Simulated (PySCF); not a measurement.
# Timings for C7H11FSi: ωB97X-D and PBE0

C7H11FSi (SMILES CC[SiH]1C=CC=C1CF) has 20 atoms, and is taken here as neutral and with spin multiplicity 1. An NMR calculation at the PBE0/pcSseg-1 level (215 basis functions) took 75 s in PySCF, on 1 thread of an Arm Neoverse N1.

Neighbour distances include: Si–C 1.88 to 1.89 Å, C–F 1.38 Å, C–C 1.35 to 1.53 Å, Si–H 1.50 Å. NMR calculations, computed with PySCF 2.14.0 (with in-house routines). Settings: pcSseg-1 (215 functions); density fitting. Each run used 1 thread of an Arm Neoverse N1.
- PBE0 (also field gradients): 75 s; mean C shielding 84.9 ppm, mean H shielding 27.55 ppm, HOMO–LUMO gap 5.08 eV
- ωB97X-D: 93 s; mean C shielding 84.9 ppm, mean H shielding 27.71 ppm, HOMO–LUMO gap 8.63 eV

No ratio is drawn from the two times, since the runs differ in settings.

Each time is the wall time of a single run on a host shared with other jobs, which makes it rough. Results belong to these settings; their convergence is not shown here.
